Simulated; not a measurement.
# What r²SCAN and CCSD(T) cost for C5H11ClO

C5H11ClO (SMILES CC(O)CC(C)Cl) has 18 atoms, and is taken here as neutral and with spin multiplicity 1. A run at the CCSD(T)/def2-SVP level (157 basis functions) took 51 s, on 4 threads of an Arm Neoverse V1. Every run below took under a minute.

Neighbour distances include: C–Cl 1.83 Å, C–O 1.42 Å, C–C 1.51 to 1.53 Å, O–H 0.97 Å. Single points, computed with an electronic-structure code. Each run used 4 threads of an Arm Neoverse V1.
- PBE0 (def2-SVPD, 238 functions; also forces): 8.1 s; energy −731.80058 hartree, HOMO–LUMO gap 8.36 eV, dipole 3.73 D
- MP2 (def2-TZVPP, 382 functions; 11 frozen orbitals): 12 s; energy −731.53658 hartree, correlation energy −1.30711 hartree
- CCSD(T) (def2-SVP, 157 functions; 11 frozen orbitals): 51 s; energy −730.91786 hartree, correlation energy −1.15249 hartree

No ratio to PBE0/def2-SVPD is drawn for MP2/def2-TZVPP or CCSD(T)/def2-SVP, since the runs differ in settings.

Another geometry was used too. Neighbour distances include: C–Cl 1.80 Å, C–O 1.41 Å, C–C 1.52 to 1.53 Å, O–H 0.96 Å. Single point, run with an electronic-structure code. Settings: def2-SVP (157 functions); no search from other starts. r²SCAN-D4 took 2.3 s on 4 threads of an Arm Neoverse V1. Result: energy −732.04868 hartree.

The CCSD(T)/def2-SVP run was launched with `dft run input.yaml --threads 4 --pin off --max-ram 7830MiB --events-out events.jsonl --progress --plain --runs-dir runs`.

Each time is the wall time of a single run on a shared host, where other jobs can slow it. The times of the program are those of a development build of December 2026. Unless noted, its times include a search for a lower state from other starts. The results hold for the settings shown, and need not be converged.
